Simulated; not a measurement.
InAlHF2: results and run times by method

InAlHF2 has 5 atoms, and is taken here as neutral and with spin multiplicity 2. A run at the r²SCAN-D4/def2-SVP level (77 basis functions) finished in 12 s, on 1 thread of an Arm Neoverse N1. Every run below took under a minute.

Neighbour distances: In–Al 3.10 Å, Al–F 1.77 Å, F–H 0.98 Å. No bond of normal length joins InAlF and HF, which come within 1.49 Å. Single points, computed with an electronic-structure code. Settings: unrestricted. Each one ran with 1 thread of an Arm Neoverse N1.

Method     Basis                    Energy (hartree)  Wall time  Notes
r²SCAN-D4  def2-SVP (77 functions)  −632.63917        12 s       no search from other starts; core potential
HF         STO-3G (47 functions)    −6118.45220       7.8 s

No ratio is drawn from the two times, since the runs differ in settings.

The r²SCAN-D4/def2-SVP run was launched with:
    dft run input.yaml --threads 1 --pin off --max-ram 2610MiB --events-out events.jsonl --progress --plain --runs-dir runs

Each time is the wall time of a single run on a host shared with other jobs, which makes it rough. The program was a development build of December 2026, and later builds may differ in speed. Unless noted, its times include a search for a lower state from other starts. The results hold for the settings shown, and need not be converged.
